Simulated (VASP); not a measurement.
# How long does PBE0 take for LaYSe2O?

The system is a periodic cell of composition LaYSe2O. A run at the PBE0 level (10 atoms, 3×3×1 k mesh) took 27 min in VASP, with 1 MPI rank on an Intel Xeon Platinum 8375C (Ice Lake).

Starting cell: 10 atoms, edges of 4.250, 4.232 and 13.207 Å, angles of 90°, 23.76 Å³ per atom. Relaxation of the atoms, computed with VASP 6.6.1. Settings: plane waves to 520 eV with PAW (La, O, Se, Y_sv); a 6×6×2 k mesh; no spin polarisation. PBE took 56 min with 1 MPI rank on an Intel Xeon. Result: no gap.

The cell is the same as at the start above. Single point with forces and stress, run with VASP 6.6.1. Settings: plane waves to 520 eV with PAW (La, O, Se, Y_sv); a 3×3×1 k mesh; no spin polarisation. PBE0 (PRECFOCK = Fast) took 27 min with 1 MPI rank on an Intel Xeon Platinum 8375C (Ice Lake). Result: gap 1.20 eV, pressure 1.6 GPa, largest force 2.793 eV/Å.

The forces show that the atoms are well away from equilibrium. The time of PBE0 includes a first step with PBE, which took 88 s.

Each step of the PBE0 run was launched with `mpirun -np 1 vasp_std > vasp.out`.

Times are wall-clock times, each measured once on a host shared with other jobs, which makes it rough. Gaps are read on the k mesh, which can miss the band edges. Results belong to these settings; their convergence is not shown here.
